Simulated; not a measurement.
# C2H7FO2Si: results and run times by method

C2H7FO2Si (SMILES CO[Si](C)(O)F) has 13 atoms, and is taken here as neutral and with spin multiplicity 1. A run at the CCSD(T)/def2-TZVPP level (295 basis functions) took 4.1 s, on one NVIDIA H100 GPU and 2 threads of an AMD EPYC 7R13 (Zen 3). Every run below took under ten seconds.

Neighbour distances include: Si–F 1.60 Å, Si–O 1.62 to 1.63 Å, Si–C 1.84 Å, C–O 1.41 Å. Single points, computed with an electronic-structure code. Each one ran with one NVIDIA H100 GPU and 2 threads of an AMD EPYC 7R13 (Zen 3).

| Method | Basis | Energy (hartree) | Correlation energy (hartree) | HOMO–LUMO gap (eV) | Dipole (D) | Wall time | Notes |
| --- | --- | --- | --- | --- | --- | --- | --- |
| PBE-D4 | def2-TZVPP (295 functions) | −620.03423 | – | 6.88 | 1.37 | 2.4 s | also forces |
| r²SCAN-D4 | def2-TZVPP (295 functions) | −620.36356 | – | 7.94 | 1.41 | 2.7 s | also forces |
| B3LYP-D4 | def2-TZVPP (295 functions) | −620.59100 | – | 8.74 | 1.47 | 1.8 s | also forces |
| PBE0-D4 | def2-TZVPP (295 functions) | −620.07842 | – | 9.35 | – | 1.9 s |  |
| ωB97X-V | def2-TZVPP (295 functions) | −620.39617 | – | 13.73 | – | 2.5 s |  |
| B2PLYP | def2-TZVPP (295 functions) | −620.20835 | – | – | – | 2.4 s | 10 frozen orbitals |
| MP2 | def2-QZVPP (565 functions) | −619.57338 | −1.28727 | – | – | 3.9 s | 10 frozen orbitals |
| CCSD(T) | def2-TZVPP (295 functions) | −619.52911 | −1.26876 | – | – | 4.1 s | 10 frozen orbitals |

No ratio to PBE-D4/def2-TZVPP is drawn for the higher levels, because of different settings or a GPU on a shared host.

The CCSD(T)/def2-TZVPP run was launched with `dft run in.yaml --threads 2 --pin off --events-out ev --progress --plain --max-ram 20480MiB --backend cuda --devices 0, --max-vram 18GiB`.

Each time is the wall time of a single run on a shared host, where other jobs can slow it. Other jobs may have used the GPU too. The times of the program are those of a development build of December 2026. Unless noted, its times include a search for a lower state from other starts. The results hold for the settings shown, and need not be converged.
